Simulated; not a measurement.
# Ta2S3: results and run times by method

Ta2S3 has 5 atoms, and is taken here as neutral and with spin multiplicity 1. A run at the CCSD(T)/def2-TZVP level (191 basis functions) needed 2.9 min, on 4 threads of an Arm Neoverse V1, building on an earlier run.

Neighbour distances: Ta–Ta 2.52 Å, Ta–S 2.21 to 2.46 Å. Single points, computed with an electronic-structure code. Settings: def2-TZVP (191 functions); no search from other starts; core potential; started from an earlier run. Each one ran with 4 threads of an Arm Neoverse V1.

| Method | Energy (hartree) | Correlation energy (hartree) | HOMO–LUMO gap (eV) | Dipole (D) | Wall time | Notes |
| --- | --- | --- | --- | --- | --- | --- |
| PBE-D4 | −1308.36684 | – | 0.47 | 4.91 | 3.4 s | also forces |
| r²SCAN-D4 | −1308.76642 | – | 0.77 | – | 8.0 s |  |
| BHLYP-D4 | −1308.51434 | – | 3.49 | – | 5.0 s |  |
| CAM-B3LYP-D4 | −1308.68136 | – | 3.97 | – | 6.0 s |  |
| PBE0-D4 | −1308.34726 | – | 2.07 | – | 6.5 s |  |
| RPA@PBE | −1307.19104 | −1.80479 | – | – | 15 s | 15 frozen orbitals |
| CCSD(T) | −1306.77446 | −1.28769 | – | – | 2.9 min | 15 frozen orbitals |

No ratio to PBE-D4 is drawn for the higher levels, since the runs differ in settings. The T1 diagnostic reaches 0.053, so coupled cluster is less dependable here than usual.

The CCSD(T) run was launched with `dft run in.yaml --threads 4 --pin off --events-out ev --progress --plain --max-ram 4787MiB`.

Times are wall-clock times, each measured once on a host shared with other jobs, which makes it rough. The times of the program are those of a development build of December 2026. The results hold for the settings shown, and need not be converged.
